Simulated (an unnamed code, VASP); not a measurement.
How long does r²SCAN take for Hf4Ta4C4N4?

The system is an interface cell of composition Hf4Ta4C4N4. A relaxation of the atoms and part of the cell at the r²SCAN level (16 atoms, 12×12×2 k mesh) took 28 min in the unnamed code, on 2 threads of an Arm Neoverse V1.

Starting cell: 16 atoms, edges of 3.155, 3.155 and 25.458 Å, angles of 90°, 60.3° and 120°. Relaxation of the atoms and part of the cell, computed with the unnamed code. Further output: populations and fields on a grid. Settings: plane waves to 500 eV with PAW; a 12×12×2 k mesh; no spin polarisation. r²SCAN took 28 min on 2 threads of an Arm Neoverse V1. Result: no gap.

Another structure of this composition: 16 atoms, edges of 3.200, 3.200 and 25.560 Å, angles of 60°, 60° and 90°. Single point with forces and stress, run with VASP 6.6.1. Settings: plane waves to 520 eV with PAW (C, Hf_pv, N, Ta_pv); an 11×11×2 k mesh; no spin polarisation; revPBE+U (U = 2 eV on Hf). Result: no gap, largest force 0.136 eV/Å.

The r²SCAN run was launched with:
    dft run input.yaml --threads 2 --pin off --max-ram 5120MiB --backend cpu --events-out ev --progress --plain --runs-dir out

Times are wall-clock times, each measured once on a host shared with other jobs, which makes it rough. The times of the unnamed code are those of a development build of December 2026. The results hold for the settings shown, and need not be converged.
